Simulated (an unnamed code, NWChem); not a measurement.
# The cost of calculations on GeH2OF2

GeH2OF2 (SMILES [OH][GeH]([F])[F]) has 6 atoms, and is taken here as neutral and with spin multiplicity 1. A run at the CCSD(T)/def2-QZVPP level (320 basis functions) finished in 6.0 s in the unnamed code, on one NVIDIA H100 GPU and 2 threads of an AMD EPYC 7R13 (Zen 3).

Neighbour distances: Ge–F 1.72 Å, Ge–O 1.74 Å, Ge–H 1.52 Å, O–H 0.96 Å. Single points, computed with the unnamed code.

| Method | Basis | Energy (hartree) | Correlation energy (hartree) | HOMO–LUMO gap (eV) | Dipole (D) | Wall time | Hardware | Notes |
| --- | --- | --- | --- | --- | --- | --- | --- | --- |
| LDA | def2-TZVPP (169 functions) | −2348.38151 | – | 6.97 | – | 1.6 s | 2 threads, AMD EPYC 7R13 (Zen 3) |  |
| revPBE-D4 | def2-TZVPP (169 functions) | −2353.10223 | – | 7.05 | – | 2.2 s | 2 threads, AMD EPYC 7R13 (Zen 3) |  |
| B97M-V | def2-TZVPP (169 functions) | −2352.86841 | – | 7.81 | – | 6.0 s | 2 threads, AMD EPYC 7R13 (Zen 3) |  |
| r²SCAN-D4 | def2-TZVPP (169 functions) | −2353.22808 | – | 7.92 | 1.19 | 3.9 s | 2 threads, AMD EPYC 7R13 (Zen 3) | also forces |
| HSE06-D4 | def2-TZVPP (169 functions) | −2352.81013 | – | 9.12 | – | 2.5 s | 2 threads, AMD EPYC 7R13 (Zen 3) |  |
| PBE0-D4 | def2-TZVPP (169 functions) | −2352.82081 | – | 9.91 | – | 2.8 s | 2 threads, AMD EPYC 7R13 (Zen 3) |  |
| r²SCANh-D4 | def2-TZVPP (169 functions) | −2353.20374 | – | 8.97 | – | 3.9 s | 2 threads, AMD EPYC 7R13 (Zen 3) |  |
| B2PLYP | def2-TZVPP (169 functions) | −2352.83710 | – | – | – | 3.8 s | 2 threads, AMD EPYC 7R13 (Zen 3) | 12 frozen orbitals |
| RPA@PBE | def2-TZVPP (169 functions) | −2351.92750 | −1.48449 | – | – | 3.2 s | 2 threads, AMD EPYC 7R13 (Zen 3) | 12 frozen orbitals |
| CCSD(T) | def2-TZVPP (169 functions) | −2351.53832 | −1.02324 | – | – | 2.1 s | 1 × NVIDIA H100 + 2 threads, AMD EPYC 7R13 (Zen 3) | 12 frozen orbitals |
| CCSD(T) | def2-QZVPP (320 functions) | −2351.91057 | −1.33935 | – | – | 6.0 s | 1 × NVIDIA H100 + 2 threads, AMD EPYC 7R13 (Zen 3) | 12 frozen orbitals |

On like hardware and at like settings, HSE06-D4/def2-TZVPP took about 0.41 times as long as B97M-V/def2-TZVPP, and B2PLYP/def2-TZVPP about 0.63 times. A ratio under one can come from fewer iterations or a quieter host. No ratio to B97M-V/def2-TZVPP is drawn for some of the others, because of different hardware or settings or possibly different loads on the hosts.

Neighbour distances: Ge–F 1.72 Å, Ge–O 1.74 Å, Ge–H 1.52 Å, O–H 0.96 Å. Single points with forces, computed with NWChem 7.3.0. Hardware for each run: 1 thread of an Intel Xeon Platinum 8488C (Sapphire Rapids).

| Method | Basis | Energy (hartree) | Correlation energy (hartree) | HOMO–LUMO gap (eV) | Dipole (D) | Notes |
| --- | --- | --- | --- | --- | --- | --- |
| PBE | def2-SVP (84 functions) | −2352.14783 | – | 7.02 | 1.09 |  |
| B3LYP | 6-31G* (84 functions) | −2352.95905 | – | 9.14 | 1.01 | Cartesian functions |
| MP2 | 6-31G (58 functions) | −2350.53687 | −0.58404 | – | – | 12 frozen orbitals |

No ratio to PBE/def2-SVP is drawn for B3LYP/6-31G* or MP2/6-31G, since the runs differ in settings.

The CCSD(T)/def2-QZVPP run was launched with `dft run in.yaml --threads 2 --pin off --events-out ev --progress --plain --max-ram 20480MiB --backend cuda --devices 0, --max-vram 18GiB`.

Each time is the wall time of a single run on a shared host, where other jobs can slow it. Other jobs may have used the GPU too. The unnamed code was a development build of December 2026, and later builds may differ in speed. Unless noted, its times include a search for a lower state from other starts. Results belong to these settings; their convergence is not shown here.
